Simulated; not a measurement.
# CHBr2: results and run times by method

CHBr2 has 4 atoms, and is taken here with a charge of +1 and with spin multiplicity 1. A run at the CCSD(T)/def2-TZVPP level (141 basis functions) took 27 s, on 2 threads of an Intel Xeon Platinum 8259CL (Cascade Lake).

Neighbour distances: Br–Br 2.30 Å, C–Br 1.79 Å, C–H 1.12 Å. Single points, computed with an electronic-structure code. Settings: def2-TZVPP (141 functions). Hardware for each run: 2 threads of an Intel Xeon Platinum 8259CL (Cascade Lake).

| Method | Energy (hartree) | Correlation energy (hartree) | HOMO–LUMO gap (eV) | Wall time | Notes |
| --- | --- | --- | --- | --- | --- |
| PBE-D4 | −5185.72506 | – | – | 1.5 s |  |
| r²SCAN-D4 | −5186.47909 | – | – | 2.8 s |  |
| B3LYP-D4 | −5186.59357 | – | – | 2.3 s |  |
| PBE0-D4 | −5185.88852 | – | 4.36 | 2.2 s |  |
| ωB97M-V | −5186.22410 | – | – | 6.5 s |  |
| CCSD(T) | −5183.54441 | −0.73580 | – | 27 s | 19 frozen orbitals |

On like hardware and at like settings, r²SCAN-D4 took about 1.8 times as long as PBE-D4, ωB97M-V about 4.3 times and CCSD(T) about 18 times.

The CCSD(T) run was launched with `dft run in.yaml --threads 2 --pin off --events-out ev --progress --plain --max-ram 4352MiB`.

Each time is the wall time of a single run on a host shared with other jobs, which makes it rough. The program was a development build of December 2026, and later builds may differ in speed. Unless noted, its times include a search for a lower state from other starts. The results hold for the settings shown, and need not be converged.
